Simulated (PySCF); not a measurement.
# C6H8N2: results and run times by method

C6H8N2 (SMILES [H]N=CC(C)=CCC#N) has 16 atoms, and is taken here as neutral and with spin multiplicity 1. A run at the PBE0/def2-SVP level (152 basis functions) needed 7.3 s in PySCF, on 1 thread of an Arm Neoverse V2. Every run below took under a minute.

Neighbour distances: C–N 1.14 to 1.26 Å, C–C 1.34 to 1.50 Å, N–H 1.02 Å, C–H 1.08 to 1.10 Å. NMR calculation, computed with PySCF 2.14.0 (with in-house routines). Settings: pcSseg-1 (176 functions); density fitting; continuum solvent, benzene. B97-2 took 17 s on 1 thread of an Arm Neoverse V2. Result: mean C shielding 87.2 ppm, mean H shielding 27.00 ppm, HOMO–LUMO gap 5.63 eV.

The geometry is the same as above. Single point, computed with PySCF 2.14.0 (with in-house routines). Settings: def2-SVP (152 functions); density fitting; continuum solvent, benzene. PBE0 took 7.3 s on 1 thread of an Arm Neoverse V2. Result: energy −342.24082 hartree, HOMO–LUMO gap 5.95 eV, dipole 3.87 D.

Times are wall-clock times, each measured once on a host shared with other jobs, which makes it rough. Results belong to these settings; their convergence is not shown here.
